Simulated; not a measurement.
# The cost of calculations on C3H6Al

C3H6Al (SMILES C=C[CH2][AlH+]) has 10 atoms, and is taken here with a charge of +1 and with spin multiplicity 1. A run at the r²SCAN-D4/def2-SVP level (90 basis functions) needed 3.0 s, on 1 thread of an Arm Neoverse V1. Every run below took under ten seconds.

Neighbour distances: Al–C 1.98 Å, C–C 1.32 to 1.51 Å, Al–H 1.54 Å, C–H 1.08 to 1.11 Å. Single points, computed with an electronic-structure code. Each run used 1 thread of an Arm Neoverse V1.

| Method | Basis | Energy (hartree) | Wall time | Notes |
| --- | --- | --- | --- | --- |
| r²SCAN-D4 | def2-SVP (90 functions) | −359.76345 | 3.0 s | no search from other starts |
| HF | STO-3G (30 functions) | −354.51658 | 0.16 s |  |

No ratio is drawn from the two times, since the runs differ in settings.

The r²SCAN-D4/def2-SVP run was launched with `dft run input.yaml --threads 1 --pin off --max-ram 2610MiB --events-out events.jsonl --progress --plain --runs-dir runs`.

Times are wall-clock times, each measured once on a shared host, where other jobs can slow it. The program was a development build of December 2026, and later builds may differ in speed. Unless noted, its times include a search for a lower state from other starts. The results hold for the settings shown, and need not be converged.
